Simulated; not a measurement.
# The cost of calculations on GeNO

GeNO has 3 atoms, and is taken here with a charge of +1 and with spin multiplicity 5, which need not be its ground state. A run at the CCSDT(Q)/cc-pVTZ level (103 basis functions) finished in 77 s, on one NVIDIA H100 GPU and 2 threads of an AMD EPYC 7R13 (Zen 3). Every run below took under five minutes.

Neighbour distances: Ge–N 1.96 Å, N–O 1.19 Å. Single points, run with an electronic-structure code. Settings: cc-pVTZ (103 functions); unrestricted.

| Method | Energy (hartree) | Correlation energy (hartree) | Wall time | Hardware | Notes |
| --- | --- | --- | --- | --- | --- |
| BLYP | −2206.54766 | – | 9.5 s | 1 × NVIDIA H100 + 2 threads, AMD EPYC 7R13 (Zen 3) |  |
| PBE | −2206.05380 | – | 14 s | 1 × NVIDIA H100 + 2 threads, AMD EPYC 7R13 (Zen 3) |  |
| r²SCAN | −2206.42781 | – | 15 s | 1 × NVIDIA H100 + 2 threads, AMD EPYC 7R13 (Zen 3) |  |
| HF | −2204.26437 | – | 14 s | 1 thread, AMD EPYC 7R13 (Zen 3) |  |
| B3LYP | −2206.52723 | – | 12 s | 1 × NVIDIA H100 + 2 threads, AMD EPYC 7R13 (Zen 3) |  |
| PBE0 | −2206.08912 | – | 9.0 s | 1 × NVIDIA H100 + 2 threads, AMD EPYC 7R13 (Zen 3) |  |
| ωB97M-V | −2206.33540 | – | 15 s | 1 × NVIDIA H100 + 2 threads, AMD EPYC 7R13 (Zen 3) |  |
| B2PLYP | −2205.99581 | – | 16 s | 1 × NVIDIA H100 + 2 threads, AMD EPYC 7R13 (Zen 3) | 16 frozen orbitals |
| RPA@PBE | −2204.94241 | −0.74375 | 15 s | 1 × NVIDIA H100 + 2 threads, AMD EPYC 7R13 (Zen 3) | 16 frozen orbitals |
| CCSD(T) | −2204.73811 | −0.47372 | 37 s | 1 × NVIDIA H100 + 2 threads, AMD EPYC 7R13 (Zen 3) | 16 frozen orbitals |
| CCSDT(Q) | −2204.74295 | −0.47855 | 77 s | 1 × NVIDIA H100 + 2 threads, AMD EPYC 7R13 (Zen 3) | 16 frozen orbitals |

No ratio to PBE is drawn for the higher levels, because of searches for a lower state. ⟨S²⟩ of the unrestricted determinant reaches 6.18, against 6.00 for a pure spin state. CCSDT(Q) lies 4.84 millihartree below CCSD(T). The T1 diagnostic reaches 0.064, so coupled cluster is less dependable here than usual. A busy host probably lengthened several of these runs.

The CCSDT(Q) run was launched with `dft run in.yaml --threads 2 --pin off --events-out ev --progress --plain --max-ram 24576MiB --backend cuda --devices 0, --max-vram 18GiB`.

Times are wall-clock times, each measured once on a shared host, where other jobs can slow it. Other jobs may have used the GPU too. The program was a development build of December 2026, and later builds may differ in speed. Unless noted, its times include a search for a lower state from other starts. Results belong to these settings; their convergence is not shown here.
